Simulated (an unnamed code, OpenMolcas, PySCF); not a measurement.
What PBE and CCSD(T) cost for C2H3F2Si

C2H3F2Si (SMILES [CH]=C[SiH](F)F) has 8 atoms, and is taken here as neutral and with spin multiplicity 2. A run at the CCSD(T)/def2-SVP level (89 basis functions) needed 38 s in the unnamed code, on 1 thread of an Arm Neoverse V2.

Neighbour distances include: Si–F 1.62 Å, Si–C 1.85 Å, C–C 1.32 Å, Si–H 1.48 Å. Single points, computed with the unnamed code. Settings: def2-SVP (89 functions); unrestricted. Hardware for each run: 1 thread of an Arm Neoverse V2.

Method   Energy (hartree)  Correlation energy (hartree)  Wall time  Notes
BLYP     −566.85295        –                             3.6 s
PBE      −566.46354        –                             3.6 s
r²SCAN   −566.75543        –                             9.0 s
HF       −565.03289        –                             1.5 s
B3LYP    −566.92947        –                             4.8 s
PBE0-D4  −566.50647        –                             5.1 s
ωB97M-V  −566.80256        –                             21 s
B2PLYP   −566.55167        –                             5.7 s      9 frozen orbitals
MP2      −565.71521        −0.68231                      1.9 s      9 frozen orbitals
RPA@PBE  −566.06949        −1.09102                      5.1 s      9 frozen orbitals
CCSD(T)  −565.77697        −0.74408                      38 s       9 frozen orbitals

No ratio to PBE is drawn for the higher levels, because of different settings or searches for a lower state. ⟨S²⟩ of the unrestricted determinant reaches 0.96, against 0.75 for a pure spin state. MP2 gives 92 % of the correlation energy of CCSD(T).

Another geometry was used too. Neighbour distances include: Si–F 1.59 Å, Si–C 1.85 Å, C–C 1.31 Å, Si–H 1.47 Å. Single points, computed with OpenMolcas 26.06. Settings: cc-pVDZ (89 functions); unrestricted. Each run used 1 thread of an Intel Xeon 6975P-C (Granite Rapids).

Method  Energy (hartree)  Dipole (D)  Notes
PBE     −566.76260        1.49        also forces
r²SCAN  −567.06209        1.68
HF      −565.34601        2.26        also forces
B3LYP   −567.23076        1.70        also forces

At the same numerical settings on the same kind of machine, B3LYP took about as long as PBE. No ratio to PBE is drawn for r²SCAN, since the runs differ in settings. ⟨S²⟩ of the unrestricted determinant reaches 0.92, against 0.75 for a pure spin state.

Another geometry was used too. Neighbour distances include: Si–F 1.59 Å, Si–C 1.85 Å, C–C 1.31 Å, Si–H 1.47 Å. No bond of normal length joins C2H3FSi and F, which come within 2.38 Å. The geometry need not be a minimum. Single points, computed with PySCF 2.14.0. Settings: cc-pVDZ (89 functions); unrestricted. Each one ran with 1 thread of an Arm Neoverse V2.

Method   Energy (hartree)  Correlation energy (hartree)  Dipole (D)  Notes
PBE      −566.66534        –                             4.43
r²SCAN   −566.95405        –                             4.75
PBE0     −566.69370        –                             4.90
CCSD(T)  −565.98045        −0.76463                      –           9 frozen orbitals

⟨S²⟩ of the unrestricted determinant reaches 0.95, against 0.75 for a pure spin state.

The CCSD(T)/def2-SVP run was launched with:
    dft run in.yaml --threads 1 --pin off --max-ram 3480MiB --events-out events.jsonl --progress --plain --runs-dir runs

Each time is the wall time of a single run on a host shared with other jobs, which makes it rough. The times of the unnamed code are those of a development build of December 2026. Unless noted, its times include a search for a lower state from other starts. Results belong to these settings; their convergence is not shown here.
